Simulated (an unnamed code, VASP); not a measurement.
# What HSE06 cost for HfC63

The system is a supercell of composition HfC63 with a charge of −1 per cell. A run at the HSE06 level (64 atoms, 1×1×1 shifted k mesh) needed 18 s in the unnamed code, on one NVIDIA GB300 GPU and 8 threads of an Arm Neoverse V2.

Cell: 64 atoms, edges of 7.108 Å, angles of 90°, 5.61 Å³ per atom. Single point with forces, populations and analysis of states, computed with the unnamed code. Settings: plane waves to 420 eV with PAW; a 1×1×1 shifted k mesh; spin-polarised; symmetry off. HSE06 took 18 s on one NVIDIA GB300 GPU and 8 threads of an Arm Neoverse V2. Result: largest force 0.234 eV/Å.

At one k point in this cell, the results of HSE06 may be off.

The cell is the same as above. Single point with forces, stress and populations, run with VASP 6.6.1. Settings: plane waves to 520 eV with PAW (C, Hf_pv); a 1×1×1 shifted k mesh; spin-polarised; symmetry off; PBEsol. Result: no gap, largest force 0.671 eV/Å, net moment 0.97 μB.

The forces show that the atoms are well away from equilibrium.

Each time is the wall time of a single run on a shared host, where other jobs can slow it. Other jobs may have used the GPU too. The times of the unnamed code are those of a development build of December 2026. With spin, its times can include a search for a lower state. The 1×1×1 mesh is coarse, and a denser one would cost more. Results belong to these settings; their convergence is not shown here.
